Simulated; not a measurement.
What PBE and CCSD(T) cost for C2H6AlFO

C2H6AlFO has 11 atoms, and is taken here as neutral and with spin multiplicity 1. A run at the CCSD(T)/def2-TZVPP level (250 basis functions) finished in 47 s, on 4 threads of an AMD EPYC 9R45 (Zen 5).

Neighbour distances include: Al–O 1.95 Å, Al–C 1.93 to 2.00 Å, C–F 1.42 Å, C–O 1.52 Å. Single points, computed with an electronic-structure code. Each one ran with 4 threads of an AMD EPYC 9R45 (Zen 5).

Method     Basis                       Energy (hartree)  Correlation energy (hartree)  HOMO–LUMO gap (eV)  Dipole (D)  Wall time  Notes
PBE-D4     def2-TZVPP (250 functions)  −496.98999        –                             4.90                0.70        1.1 s      also forces
r²SCAN-D4  def2-TZVPP (250 functions)  −497.25387        –                             5.56                0.68        1.8 s      also forces
PBE0-D4    def2-TZVPP (250 functions)  −497.02211        –                             7.05                –           1.2 s
ωB97M-V    def2-TZVPP (250 functions)  −497.29925        –                             10.87               0.66        4.0 s      also forces
ωB97X-V    def2-TZVPP (250 functions)  −497.28639        –                             11.36               –           2.6 s
B2PLYP     def2-TZVPP (250 functions)  −497.11282        –                             –                   –           2.2 s      9 frozen orbitals
MP2        def2-QZVPP (478 functions)  −496.53959        −0.99041                      –                   –           8.5 s      9 frozen orbitals
CCSD(T)    def2-TZVPP (250 functions)  −496.51829        −0.98795                      –                   –           47 s       9 frozen orbitals

At the same numerical settings on the same kind of machine, r²SCAN-D4/def2-TZVPP took about 1.6 times as long as PBE-D4/def2-TZVPP, and ωB97M-V/def2-TZVPP about 3.6 times. No ratio to PBE-D4/def2-TZVPP is drawn for the other higher levels, since the runs differ in settings.

The CCSD(T)/def2-TZVPP run was launched with:
    dft run in.yaml --threads 4 --pin off --events-out ev --progress --plain --max-ram 10444MiB

Each time is the wall time of a single run on a host shared with other jobs, which makes it rough. The program was a development build of December 2026, and later builds may differ in speed. Unless noted, its times include a search for a lower state from other starts. The results hold for the settings shown, and need not be converged.
